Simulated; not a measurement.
# The cost of calculations on Co2S2

Co2S2 has 4 atoms, and is taken here as neutral and with spin multiplicity 1. A run at the RPA@PBE/def2-TZVP level (164 basis functions) needed 28 s, on 4 threads of an AMD EPYC 7R43 (Zen 3), building on an earlier run. Every run below took under a minute.

Neighbour distances: Co–Co 2.24 Å, Co–S 2.04 Å. Single points, computed with an electronic-structure code. Settings: no search from other starts. Each one ran with 4 threads of an AMD EPYC 7R43 (Zen 3).

| Method | Basis | Energy (hartree) | Correlation energy (hartree) | HOMO–LUMO gap (eV) | Dipole (D) | Wall time | Notes |
| --- | --- | --- | --- | --- | --- | --- | --- |
| LDA | def2-TZVP (164 functions) | −3554.29325 | – | – | – | 1.2 s | started from an earlier run |
| PBE-D4 | def2-TZVP (164 functions) | −3561.28671 | – | 0.07 | – | 2.0 s | started from an earlier run |
| r²SCAN-D4 | def2-TZVP (164 functions) | −3561.95109 | – | 0.44 | – | 4.7 s | started from an earlier run |
| HF | 6-31G (80 functions) | −3557.02209 | – | 8.95 | – | 5.5 s |  |
| B3LYP-D4 | 6-31G (80 functions) | −3561.49235 | – | 2.06 | – | 5.5 s |  |
| HSE06-D4 | def2-TZVP (164 functions) | −3561.17357 | – | 2.20 | – | 11 s | started from an earlier run |
| PBE0-D4 | def2-TZVP (164 functions) | −3561.19768 | – | 3.00 | 0.20 | 9.5 s | started from an earlier run; also forces |
| MP2 | def2-TZVP (164 functions) | −3559.21182 | −1.66725 | – | – | 39 s | 20 frozen orbitals; started from an earlier run |
| RPA@PBE | def2-TZVP (164 functions) | −3559.80095 | −2.64577 | – | – | 28 s | 20 frozen orbitals; started from an earlier run |

At the same numerical settings on the same kind of machine, B3LYP-D4/6-31G took about as long as HF/6-31G. No ratio to HF/6-31G is drawn for the other higher levels, since the runs differ in settings.

The RPA@PBE/def2-TZVP run was launched with `dft run in.yaml --threads 4 --pin off --events-out ev --progress --plain --max-ram 4787MiB`.

Each time is the wall time of a single run on a shared host, where other jobs can slow it. The times of the program are those of a development build of December 2026. Results belong to these settings; their convergence is not shown here.
